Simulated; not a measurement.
# Timings for C2H3AlP: r²SCAN, CCSD(T) and more

C2H3AlP (SMILES C#[C][AlH][PH-]) has 7 atoms, and is taken here with a charge of −1 and with spin multiplicity 1. A run at the CCSD(T)/def2-SVPD level (112 basis functions) took 13 s, on 2 threads of an Intel Xeon at 2.5 GHz (Skylake/Cascade Lake).

Neighbour distances include: Al–P 2.21 Å, Al–C 1.97 Å, C–C 1.23 Å, P–H 1.44 Å. Single points, computed with an electronic-structure code. Each one ran with 2 threads of an Intel Xeon at 2.5 GHz (Skylake/Cascade Lake).

| Method | Basis | Energy (hartree) | Correlation energy (hartree) | HOMO–LUMO gap (eV) | Wall time | Notes |
| --- | --- | --- | --- | --- | --- | --- |
| PBE0 | def2-TZVPD (187 functions) | −661.49453 | – | 3.93 | 10 s | also forces |
| MP2 | def2-TZVPPD (221 functions) | −660.71049 | −0.54628 | – | 14 s | 12 frozen orbitals |
| CCSD(T) | def2-SVPD (112 functions) | −660.40663 | −0.52729 | – | 13 s | 12 frozen orbitals |

No ratio to PBE0/def2-TZVPD is drawn for MP2/def2-TZVPPD or CCSD(T)/def2-SVPD, since the runs differ in settings.

Another geometry was used too. Neighbour distances include: Al–P 2.22 Å, Al–C 2.00 Å, C–C 1.21 Å, P–H 1.38 Å. Single point, computed with an electronic-structure code. Settings: def2-SVPD (112 functions); no search from other starts. r²SCAN-D4 took 3.3 s on 2 threads of an Intel Xeon at 2.5 GHz (Skylake/Cascade Lake). Result: energy −661.45064 hartree, HOMO–LUMO gap 2.78 eV.

The CCSD(T)/def2-SVPD run was launched with `dft run input.yaml --threads 2 --pin off --max-ram 4350MiB --events-out events.jsonl --progress --plain --runs-dir runs`.

Each time is the wall time of a single run on a host shared with other jobs, which makes it rough. The times of the program are those of a development build of December 2026. Unless noted, its times include a search for a lower state from other starts. Results belong to these settings; their convergence is not shown here.
